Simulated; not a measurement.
# The cost of calculations on C5H5F2NO

C5H5F2NO (SMILES CC(C#N)=COC(F)F) has 14 atoms, and is taken here as neutral and with spin multiplicity 1. A run at the CCSD(T)/def2-SVP level (151 basis functions) finished in 52 s, on 4 threads of an Arm Neoverse V2.

Neighbour distances include: C–F 1.33 to 1.35 Å, C–O 1.36 to 1.38 Å, C–N 1.16 Å, C–C 1.35 to 1.51 Å. Single points, run with an electronic-structure code. Each one ran with 4 threads of an Arm Neoverse V2.
- MP2 (def2-TZVPP, 349 functions; 9 frozen orbitals): 11 s; energy −522.33794 hartree, correlation energy −1.70883 hartree
- CCSD(T) (def2-SVP, 151 functions; 9 frozen orbitals): 52 s; energy −521.45424 hartree, correlation energy −1.44592 hartree

No ratio is drawn from the two times, since the runs differ in settings.

Another geometry was used too. Neighbour distances include: C–F 1.34 to 1.36 Å, C–O 1.35 to 1.37 Å, C–N 1.15 Å, C–C 1.34 to 1.50 Å. Single point, computed with an electronic-structure code. Settings: def2-SVP (151 functions); no search from other starts. r²SCAN-D4 took 1.8 s on 4 threads of an Arm Neoverse V2. Result: energy −522.50509 hartree.

The CCSD(T)/def2-SVP run was launched with `dft run input.yaml --threads 4 --pin off --max-ram 7830MiB --events-out events.jsonl --progress --plain --runs-dir runs`.

Times are wall-clock times, each measured once on a shared host, where other jobs can slow it. The program was a development build of December 2026, and later builds may differ in speed. Unless noted, its times include a search for a lower state from other starts. Results belong to these settings; their convergence is not shown here.
